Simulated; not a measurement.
How long does HSE06 take for B64GeN63?

The system is a supercell of composition B64GeN63. A run at the HSE06 level (128 atoms, 1×1×1 shifted k mesh) needed 50 s, on one NVIDIA H100 GPU and 4 threads of an AMD EPYC 7R13 (Zen 3), building on an earlier run. Every run below took under a minute.

Cell: 128 atoms, edges of 10.251 Å, angles of 60°, 5.95 Å³ per atom. Single points with forces, run with an electronic-structure code. Settings: a 1×1×1 shifted k mesh; spin-polarised; total moment held. Hardware for each run: one NVIDIA H100 GPU and 4 threads of an AMD EPYC 7R13 (Zen 3).

Method  Basis                         Gap (eV)  Largest force (eV/Å)  Net moment (μB)  Wall time  Notes
PBE     PAW (an earlier set), 420 eV  0.49      0.012                 1.00             2.2 s      started from an earlier run
r²SCAN  PAW (an earlier set), 500 eV  0.84      0.402                 1.00             3.9 s
HSE06   PAW (an earlier set), 420 eV  1.53      0.320                 1.00             50 s       started from an earlier run; also populations, field gradients and analysis of states

No ratio to PBE is drawn for r²SCAN or HSE06, since the runs differ in settings. The gap is 1.04 eV wider with HSE06 than with PBE.

Each time is the wall time of a single run on a shared host, where other jobs can slow it. Other jobs may have used the GPU too. The program was a development build of December 2026, and later builds may differ in speed. With spin, its times can include a search for a lower state. Gaps lie between the cell's highest filled and lowest empty level on the k mesh. The 1×1×1 mesh is coarse, and a denser one would cost more. Results belong to these settings; their convergence is not shown here.
